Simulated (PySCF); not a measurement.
The cost of calculations on C6H11P

C6H11P (SMILES C=C(C)PC1CC1) has 18 atoms, and is taken here as neutral and with spin multiplicity 1. An NMR calculation at the PBE0/pcSseg-1 level (181 basis functions) needed 45 s in PySCF, on 1 thread of an Intel Xeon Platinum 8259CL (Cascade Lake). Every run below took under a minute.

Neighbour distances: C–P 1.84 Å, C–C 1.33 to 1.50 Å, P–H 1.40 Å, C–H 1.08 to 1.09 Å. NMR calculations with field gradients, run with PySCF 2.14.0 (with in-house routines). Settings: density fitting. Each one ran with 1 thread of an Intel Xeon Platinum 8259CL (Cascade Lake).

Method  Basis                     Mean C shielding (ppm)  Mean H shielding (ppm)  HOMO–LUMO gap (eV)  Wall time
PBE0    pcSseg-1 (181 functions)  131.3                   29.62                   6.72                45 s
ωB97X   STO-3G (50 functions)     188.8                   31.46                   12.73               10 s

No cost ratio is given, since the runs differ in settings.

Times are wall-clock times, each measured once on a host shared with other jobs, which makes it rough. The results hold for the settings shown, and need not be converged.
